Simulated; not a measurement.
# How long does CCSD(T) take for AlH5Se?

AlH5Se has 7 atoms, and is taken here with a charge of +1 and with spin multiplicity 2. A run at the CCSD(T)/aug-cc-pVDZ level (108 basis functions) needed 2.3 min, on 1 thread of an Arm Neoverse V2. Every run below took under five minutes.

Neighbour distances: Al–Se 2.67 Å, Se–H 1.47 Å, Al–H 1.60 Å. Single points, run with an electronic-structure code. Settings: aug-cc-pVDZ (108 functions); unrestricted. Each one ran with 1 thread of an Arm Neoverse V2.

| Method | Energy (hartree) | Correlation energy (hartree) | Wall time | Notes |
| --- | --- | --- | --- | --- |
| BLYP | −2646.59746 | – | 61 s |  |
| PBE | −2646.05916 | – | 53 s |  |
| r²SCAN | −2646.52316 | – | 2.9 min |  |
| HF | −2644.26282 | – | 15 s |  |
| B3LYP | −2646.62631 | – | 58 s |  |
| PBE0 | −2646.15602 | – | 75 s |  |
| ωB97X | −2646.57671 | – | 4.0 min |  |
| B2PLYP | −2646.00692 | – | 76 s | 14 frozen orbitals |
| MP2 | −2644.48610 | −0.22328 | 19 s | 14 frozen orbitals |
| CCSD(T) | −2644.53667 | −0.27385 | 2.3 min | 14 frozen orbitals |

No ratio to PBE is drawn for the higher levels, because of different settings or searches for a lower state. MP2 gives 82 % of the correlation energy of CCSD(T).

The CCSD(T) run was launched with `dft run job.yaml --threads 1 --pin off --max-ram 2610MiB --events-out events.jsonl --progress --plain --runs-dir runs`.

Each time is the wall time of a single run on a host shared with other jobs, which makes it rough. The program was a development build of December 2026, and later builds may differ in speed. Unless noted, its times include a search for a lower state from other starts. The results hold for the settings shown, and need not be converged.
